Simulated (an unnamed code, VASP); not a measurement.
# How long does HSE06 take for BaCO3?

The system is a crystal of composition BaCO3. A run at the HSE06 level (5 atoms, 4×4×4 k mesh) took 43 s in the unnamed code, on 4 threads of an Arm Neoverse V1.

Cell: 5 atoms, space group R3m, edges of 4.320 Å, angles of 76.6°, 14.98 Å³ per atom. Single points with forces, stress and bands on a path, computed with the unnamed code. Settings: no spin polarisation. Each one ran with 4 threads of an Arm Neoverse V1.

| Method | Basis | k mesh | Gap (eV) | Pressure (GPa) | Largest force (eV/Å) | Wall time |
| --- | --- | --- | --- | --- | --- | --- |
| PBE | PAW, 420 eV | 6×6×6 | 4.69 | 2.9 | 0.502 | 3.3 s |
| r²SCAN | PAW, 500 eV | 6×6×6 | 5.26 | 0.0 | 0.000 | 4.5 s |
| HSE06 | PAW, 420 eV | 4×4×4 | 6.48 | −0.8 | 0.482 | 43 s |
| PBE0 | PAW, 420 eV | 4×4×4 | 7.23 | −0.9 | 0.482 | 43 s |

No ratio to PBE is drawn for r²SCAN, HSE06 or PBE0, since the runs differ in settings.

Starting cell: 5 atoms, space group R3m, edges of 4.407 Å, angles of 75°, 15.64 Å³ per atom. Relaxations of cell and atoms, run with VASP 6.6.1. Settings: a 6×6×6 k mesh; no spin polarisation. Each one ran with 1 MPI rank on an Intel Xeon Platinum 8488C (Sapphire Rapids).

| Method | Basis | Relaxed volume (Å³/atom) | Gap (eV) |
| --- | --- | --- | --- |
| LDA | PAW (Ba_sv, C, O), 600 eV | 13.98 | 4.57 |
| r²SCAN | PAW (Ba_sv, C, O), 660 eV | 15.10 | 5.21 |

The HSE06 run was launched with `dft run input.yaml --threads 4 --pin off --max-ram 5529MiB --backend cpu --events-out ev --progress --plain --runs-dir out`.

Each time is the wall time of a single run on a shared host, where other jobs can slow it. The times of the unnamed code are those of a development build of December 2026. Gaps are read on the k mesh, which can miss the band edges. Results belong to these settings; their convergence is not shown here.
